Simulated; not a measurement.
# CH2Ge3 at 2 levels of theory: results, times and hardware

CH2Ge3 has 6 atoms, and is taken here as neutral and with spin multiplicity 1. A run at the r²SCAN-D4/def2-SVP level (120 basis functions) took 2.0 s, on 2 threads of an Arm Neoverse V2.

Neighbour distances: Ge–Ge 2.66 Å, Ge–C 1.79 to 2.07 Å, Ge–H 1.76 to 1.77 Å. Single points, computed with an electronic-structure code. Each one ran with 2 threads of an Arm Neoverse V2.
- r²SCAN-D4 (def2-SVP, 120 functions; no search from other starts): 2.0 s; energy −6269.38764 hartree
- HF (STO-3G, 61 functions): 0.40 s; energy −6193.61529 hartree

No ratio is drawn from the two times, since the runs differ in settings.

The r²SCAN-D4/def2-SVP run was launched with `dft run input.yaml --threads 2 --pin off --max-ram 4350MiB --events-out events.jsonl --progress --plain --runs-dir runs`.

Each time is the wall time of a single run on a host shared with other jobs, which makes it rough. The times of the program are those of a development build of December 2026. Unless noted, its times include a search for a lower state from other starts. The results hold for the settings shown, and need not be converged.
